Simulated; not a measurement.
What r²SCAN and HSE06 cost for Zn48O47Cl

The system is a supercell of composition Zn48O47Cl with a charge of +2 per cell. A run at the HSE06 level (96 atoms, 1×1×1 shifted k mesh) finished in 5.1 min, on one NVIDIA H100 GPU and 4 threads of an AMD EPYC 7R13 (Zen 3). Every run below took under ten minutes.

Cell: 96 atoms, edges of 9.690, 11.189 and 10.429 Å, angles of 90°, 11.78 Å³ per atom. Single points with forces, populations and analysis of states, run with an electronic-structure code. Settings: a 1×1×1 shifted k mesh; spin-polarised; symmetry off. Each one ran with one NVIDIA H100 GPU and 4 threads of an AMD EPYC 7R13 (Zen 3).

Method  Basis        Gap (eV)  Largest force (eV/Å)  Net moment (μB)  Wall time  Notes
r²SCAN  PAW, 500 eV  0.07      0.062                 0.94             34 s       also fields on a grid
HSE06   PAW, 420 eV  0.31      0.075                 1.00             5.1 min

No ratio is drawn from the two times, since the runs differ in settings. At one k point in this cell, the results of HSE06 may be off.

The HSE06 run was launched with:
    dft run in.yaml --threads 4 --pin off --max-ram 61750MiB --runs-dir r --events-out ev --progress --plain --backend cuda --devices 0, --max-vram 37GiB

Times are wall-clock times, each measured once on a host shared with other jobs, which makes it rough. Other jobs may have used the GPU too. The program was a development build of December 2026, and later builds may differ in speed. With spin, its times can include a search for a lower state. Gaps lie between the cell's highest filled and lowest empty level on the k mesh. Results belong to these settings; their convergence is not shown here.
